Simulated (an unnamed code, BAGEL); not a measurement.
# What HF and ωB97M-V cost for AlNH3SCl

AlNH3SCl has 7 atoms, and is taken here with a charge of +1 and with spin multiplicity 2. A run at the ωB97M-V/3-21G level (54 basis functions) finished in 22 s in the unnamed code, on 1 thread of an AMD EPYC 7R43 (Zen 3). Every run below took under a minute.

Neighbour distances include: Al–Cl 2.09 Å, Al–S 2.17 Å, Al–N 1.75 Å, S–H 1.34 Å. Single point, computed with the unnamed code. Settings: 3-21G (54 functions); unrestricted. ωB97M-V took 22 s on 1 thread of an AMD EPYC 7R43 (Zen 3). Result: energy −1151.24195 hartree.

The geometry is the same as above. Single point, computed with BAGEL 1.2.2. Settings: 6-31G* (74 functions); restricted open-shell; density fitting with qzvpp-jkfit. HF took 3.6 s on 1 thread of an AMD EPYC 7B13 (Zen 3). Result: energy −1154.90730 hartree.

The ωB97M-V/3-21G run was launched with `dft run input.yaml --threads 1 --pin off --max-ram 2610MiB --events-out events.jsonl --progress --plain --runs-dir runs`.

Each time is the wall time of a single run on a host shared with other jobs, which makes it rough. The unnamed code was a development build of December 2026, and later builds may differ in speed. Unless noted, its times include a search for a lower state from other starts. Results belong to these settings; their convergence is not shown here.
